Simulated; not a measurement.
# Pd3Ag: results and run times by method

Pd3Ag has 4 atoms, and is taken here with a charge of +1 and with spin multiplicity 1. A run at the PBE0-D4/def2-TZVP level (160 basis functions) needed 5.5 s, on 4 threads of an Arm Neoverse V1, building on an earlier run.

Neighbour distances: Pd–Ag 2.71 Å, Pd–Pd 2.59 Å. Single points, run with an electronic-structure code. Settings: def2-TZVP (160 functions); no search from other starts; core potential; started from an earlier run. Each run used 4 threads of an Arm Neoverse V1.
- PBE-D4: 3.0 s; energy −530.61802 hartree
- r²SCAN-D4: 7.0 s; energy −530.70739 hartree, HOMO–LUMO gap 0.11 eV
- PBE0-D4: 5.5 s; energy −530.47201 hartree, HOMO–LUMO gap 2.15 eV

No ratio to PBE-D4 is drawn for r²SCAN-D4 or PBE0-D4, because of a start from an earlier run.

The PBE0-D4 run was launched with `dft run in.yaml --threads 4 --pin off --events-out ev --progress --plain --max-ram 3916MiB`.

Each time is the wall time of a single run on a shared host, where other jobs can slow it. The times of the program are those of a development build of December 2026. Results belong to these settings; their convergence is not shown here.
